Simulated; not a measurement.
# What PBE and HSE06 cost for SbI3

The system is a crystal of composition SbI3. A run at the HSE06 level (8 atoms, 2×2×2 k mesh) took 1.9 min, on one NVIDIA H100 GPU and 2 threads of an AMD EPYC 7R13 (Zen 3). Every run below took under five minutes.

Cell: 8 atoms, space group R-3, edges of 8.125 Å, angles of 54.4°, 41.18 Å³ per atom. Single points with forces, stress and bands on a path, run with an electronic-structure code. Settings: no spin polarisation.

| Method | Basis | k mesh | Gap (eV) | Pressure (GPa) | Largest force (eV/Å) | Wall time | Hardware | Notes |
| --- | --- | --- | --- | --- | --- | --- | --- | --- |
| PBE | PAW, 420 eV | 4×4×4 | 2.07 | 1.3 | 0.045 | 23 s | 2 threads, AMD EPYC 7R13 (Zen 3) | also fields on a grid |
| r²SCAN | PAW, 500 eV | 4×4×4 | 2.29 | 0.7 | 0.020 | 24 s | 2 threads, AMD EPYC 7R13 (Zen 3) |  |
| HSE06 | PAW, 420 eV | 2×2×2 | 2.63 | 0.5 | 0.190 | 1.9 min | 1 × NVIDIA H100 + 2 threads, AMD EPYC 7R13 (Zen 3) |  |
| PBE0 | PAW, 420 eV | 2×2×2 | 3.28 | 0.4 | 0.191 | 2.1 min | 1 × NVIDIA H100 + 2 threads, AMD EPYC 7R13 (Zen 3) |  |

No ratio to PBE is drawn for r²SCAN, HSE06 or PBE0, since the runs differ in hardware or settings.

Starting cell: 8 atoms, space group R-3, edges of 8.054 Å, angles of 54.6°, 40.41 Å³ per atom. Relaxations of cell and atoms, computed with an electronic-structure code. Settings: a 4×4×4 k mesh; no spin polarisation. Each run used 2 threads of an AMD EPYC 7R13 (Zen 3).

| Method | Basis | Relaxed volume (Å³/atom) | Gap (eV) | Wall time |
| --- | --- | --- | --- | --- |
| PBE-D4 | PAW, 420 eV | 40.13 | 2.04 | 33 s |
| r²SCAN+rVV10 | PAW, 500 eV | 41.18 | 2.27 | 2.9 min |

No ratio is drawn from the two times, since the runs differ in settings.

The r²SCAN+rVV10 run was launched with `dft run input.yaml --threads 2 --pin off --max-ram 29491MiB --backend cpu --events-out ev --progress --plain --runs-dir out`.

Times are wall-clock times, each measured once on a shared host, where other jobs can slow it. Other jobs may have used the GPU too. The times of the program are those of a development build of December 2026. Gaps are read on the k mesh, which can miss the band edges. Results belong to these settings; their convergence is not shown here.
